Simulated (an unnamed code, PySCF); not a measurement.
# The cost of calculations on ZrNH2I3

ZrNH2I3 (SMILES [NH2][Zr]([I])([I])[I]) has 7 atoms, and is taken here as neutral and with spin multiplicity 1. A run at the CCSD(T)/def2-SVP level (133 basis functions) finished in 52 s in the unnamed code, on 4 threads of an Arm Neoverse V2.

Neighbour distances: Zr–I 2.70 to 2.71 Å, Zr–N 1.98 Å, N–H 1.01 Å. Single points, computed with the unnamed code. Settings: core potential. Hardware for each run: 4 threads of an Arm Neoverse V2.

| Method | Basis | Energy (hartree) | Correlation energy (hartree) | HOMO–LUMO gap (eV) | Dipole (D) | Wall time | Notes |
| --- | --- | --- | --- | --- | --- | --- | --- |
| BLYP-D4 | def2-TZVPP (265 functions) | −996.23384 | – | 3.16 | – | 3.9 s |  |
| revPBE-D4 | def2-TZVPP (265 functions) | −996.58875 | – | 3.21 | – | 3.6 s |  |
| B97M-V | def2-TZVPP (265 functions) | −996.38161 | – | 3.68 | – | 18 s |  |
| r²SCAN-D4 | def2-TZVPP (265 functions) | −996.77771 | – | 3.62 | 2.69 | 8.5 s | also forces |
| HSE06-D4 | def2-TZVPP (265 functions) | −996.39216 | – | 4.30 | – | 7.5 s |  |
| PBE0-D4 | def2-TZVPP (265 functions) | −996.40055 | – | 5.05 | – | 6.5 s |  |
| r²SCANh-D4 | def2-TZVPP (265 functions) | −996.72775 | – | 4.30 | – | 11 s |  |
| PBE-QIDH | def2-TZVPP (265 functions) | −995.87499 | – | – | – | 14 s | 13 frozen orbitals |
| MP2 | def2-TZVPP (265 functions) | −994.48816 | −2.06155 | – | – | 8.5 s | 13 frozen orbitals |
| RPA@PBE | def2-TZVPP (265 functions) | −995.04219 | −2.68873 | – | – | 14 s | 13 frozen orbitals |
| CCSD(T) | def2-SVP (133 functions) | −993.14269 | −0.82741 | – | – | 52 s | 13 frozen orbitals |

With matching settings and hardware, PBE-QIDH/def2-TZVPP took about 3.5 times as long as BLYP-D4/def2-TZVPP, MP2/def2-TZVPP about 2.2 times and RPA@PBE/def2-TZVPP about 3.5 times. No ratio to BLYP-D4/def2-TZVPP is drawn for r²SCAN-D4/def2-TZVPP or CCSD(T)/def2-SVP, since the runs differ in settings.

Neighbour distances: Zr–I 2.70 to 2.71 Å, Zr–N 1.98 Å, N–H 1.01 Å. Single points, run with PySCF 2.14.0. Settings: density fitting; core potential. Each run used 2 threads of an Intel Xeon Platinum 8488C (Sapphire Rapids).

| Method | Basis | Energy (hartree) | Correlation energy (hartree) | HOMO–LUMO gap (eV) | Dipole (D) | Notes |
| --- | --- | --- | --- | --- | --- | --- |
| PBE-D4 | def2-TZVPP (265 functions) | −996.34833 | – | 3.19 | 2.60 |  |
| r²SCAN-D4 | def2-TZVPP (265 functions) | −996.77779 | – | 3.62 | 2.68 |  |
| B3LYP-D4 | def2-TZVPP (265 functions) | −996.74549 | – | 4.64 | 2.64 |  |
| PBE-QIDH | def2-TZVPP (265 functions) | −995.87500 | – | – | – | 13 frozen orbitals |
| MP2 | def2-TZVPP (265 functions) | −994.48806 | −2.06151 | – | – | 13 frozen orbitals |
| CCSD(T) | def2-SVP (133 functions) | −993.14270 | −0.82749 | – | – | 13 frozen orbitals |

The CCSD(T)/def2-SVP (unnamed code) run was launched with `dft run in.yaml --threads 4 --pin off --events-out ev --progress --plain --max-ram 11315MiB`.

Each time is the wall time of a single run on a shared host, where other jobs can slow it. The unnamed code was a development build of December 2026, and later builds may differ in speed. Unless noted, its times include a search for a lower state from other starts. Results belong to these settings; their convergence is not shown here.
